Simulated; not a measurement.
# What r²SCAN and PBE0 cost for SiNO2

SiNO2 (SMILES [O-][Si]1=NO1) has 4 atoms, and is taken here with a charge of −1 and with spin multiplicity 1. A run at the PBE0/def2-TZVPD level (160 basis functions) finished in 4.5 s, on 1 thread of an AMD EPYC (Zen 3). Every run below took under ten seconds.

Neighbour distances: Si–O 1.52 to 1.65 Å, Si–N 1.63 Å, N–O 1.65 Å. Single points, run with an electronic-structure code. Each one ran with 2 threads of an Arm Neoverse V1.

| Method | Basis | Energy (hartree) | Wall time | Notes |
| --- | --- | --- | --- | --- |
| r²SCAN-D4 | def2-SVPD (90 functions) | −494.31153 | 1.1 s | no search from other starts |
| HF | STO-3G (24 functions) | −486.67314 | 0.08 s |  |

No ratio is drawn from the two times, since the runs differ in settings.

Another geometry was used too. Neighbour distances: Si–O 1.52 to 1.66 Å, Si–N 1.72 Å, N–O 1.47 Å. Single point, run with an electronic-structure code. Settings: def2-TZVPD (160 functions); no search from other starts. PBE0 took 4.5 s on 1 thread of an AMD EPYC (Zen 3). Result: energy −494.41504 hartree.

The PBE0/def2-TZVPD run was launched with `dft run input.yaml --threads 1 --pin off --max-ram 2610MiB --events-out events.jsonl --progress --plain --runs-dir runs`.

Each time is the wall time of a single run on a shared host, where other jobs can slow it. The program was a development build of December 2026, and later builds may differ in speed. Unless noted, its times include a search for a lower state from other starts. Results belong to these settings; their convergence is not shown here.
